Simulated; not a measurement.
# How long does PBE-QIDH take for C4H12I2NiS2?

C4H12I2NiS2 has 21 atoms, and is taken here with a charge of −1 and with spin multiplicity 2. A run at the PBE-QIDH/def2-TZVP level (415 basis functions) needed 4.5 s, on one NVIDIA H100 GPU and 2 threads of an AMD EPYC 7R13 (Zen 3), building on an earlier run. Every run below took under ten seconds.

Neighbour distances: Ni–I 2.52 Å, Ni–S 2.22 Å, C–S 1.82 to 1.83 Å, C–H 1.11 Å. Single points, run with an electronic-structure code. Settings: def2-TZVP (415 functions); unrestricted; no search from other starts; density fitting; core potential. Hardware for each run: one NVIDIA H100 GPU and 2 threads of an AMD EPYC 7R13 (Zen 3).

| Method | Energy (hartree) | Wall time | Notes |
| --- | --- | --- | --- |
| PBE-D4 | −3059.28455 | 3.4 s | started from an earlier run |
| r²SCAN-D4 | −3060.15739 | 5.5 s | started from an earlier run |
| B3LYP-D4 | −3060.39322 | 4.5 s | started from an earlier run |
| LC-ωPBE | −3059.62482 | 5.0 s | started from an earlier run |
| PBE0-D4 | −3059.40884 | 5.5 s |  |
| PBE-QIDH | −3058.69557 | 4.5 s | 27 frozen orbitals; started from an earlier run |

No ratio to PBE-D4 is drawn for the higher levels, because of different settings or a start from an earlier run. The highest filled level lies above zero in at least one run, where the extra charge is then held only by the finite basis.

The PBE-QIDH run was launched with `dft run in.yaml --threads 2 --pin off --events-out ev --progress --plain --max-ram 22528MiB --backend cuda --devices 0, --max-vram 18GiB`.

Times are wall-clock times, each measured once on a shared host, where other jobs can slow it. Other jobs may have used the GPU too. The times of the program are those of a development build of December 2026. Results belong to these settings; their convergence is not shown here.
